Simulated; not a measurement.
# What MP2 and CCSD(T) cost for MgGaSiH4

MgGaSiH4 has 7 atoms, and is taken here with a charge of −1 and with spin multiplicity 1. A run at the CCSD(T)/def2-SVPD level (115 basis functions) finished in 12 s, on 2 threads of an Arm Neoverse V2.

Neighbour distances: Ga–Si 2.36 Å, Mg–Ga 2.55 Å, Si–H 1.52 Å, Mg–H 1.74 to 1.91 Å. Single points, run with an electronic-structure code. Hardware for each run: 2 threads of an Arm Neoverse V2.

| Method | Basis | Energy (hartree) | Correlation energy (hartree) | Wall time | Notes |
| --- | --- | --- | --- | --- | --- |
| MP2 | def2-TZVPPD (205 functions) | −2414.66431 | −0.58438 | 5.4 s | 15 frozen orbitals |
| CCSD(T) | def2-SVPD (115 functions) | −2414.10261 | −0.44397 | 12 s | 15 frozen orbitals |

No cost ratio is given, since the runs differ in settings.

The CCSD(T)/def2-SVPD run was launched with `dft run input.yaml --threads 2 --pin off --max-ram 4350MiB --events-out events.jsonl --progress --plain --runs-dir runs`.

Each time is the wall time of a single run on a shared host, where other jobs can slow it. The program was a development build of December 2026, and later builds may differ in speed. Unless noted, its times include a search for a lower state from other starts. The results hold for the settings shown, and need not be converged.
